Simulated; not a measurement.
# Timings for C5H10Si: r²SCAN, CCSD(T) and more

C5H10Si (SMILES C#C[SiH](C)CC) has 16 atoms, and is taken here as neutral and with spin multiplicity 1. A run at the CCSD(T)/def2-SVP level (138 basis functions) needed 59 s, on 2 threads of an Arm Neoverse N1. Every run below took under five minutes.

Neighbour distances: Si–C 1.85 to 1.89 Å, C–C 1.22 to 1.53 Å, Si–H 1.49 Å, C–H 1.07 to 1.11 Å. Single points, run with an electronic-structure code. Each one ran with 2 threads of an Arm Neoverse N1.
- MP2 (def2-TZVPP, 337 functions; 10 frozen orbitals): 24 s; energy −485.10438 hartree, correlation energy −0.95730 hartree
- CCSD(T) (def2-SVP, 138 functions; 10 frozen orbitals): 59 s; energy −484.71001 hartree, correlation energy −0.88294 hartree

No cost ratio is given, since the runs differ in settings.

Another geometry was used too. Neighbour distances: Si–C 1.86 to 1.91 Å, C–C 1.20 to 1.52 Å, Si–H 1.47 Å, C–H 1.05 to 1.09 Å. Single point, run with an electronic-structure code. Settings: def2-SVP (138 functions); no search from other starts. r²SCAN-D4 took 5.4 s on 2 threads of an Arm Neoverse N1. Result: energy −485.61050 hartree, HOMO–LUMO gap 6.54 eV.

The CCSD(T)/def2-SVP run was launched with `dft run input.yaml --threads 2 --pin off --max-ram 5220MiB --events-out events.jsonl --progress --plain --runs-dir runs`.

Each time is the wall time of a single run on a shared host, where other jobs can slow it. The program was a development build of December 2026, and later builds may differ in speed. Unless noted, its times include a search for a lower state from other starts. The results hold for the settings shown, and need not be converged.
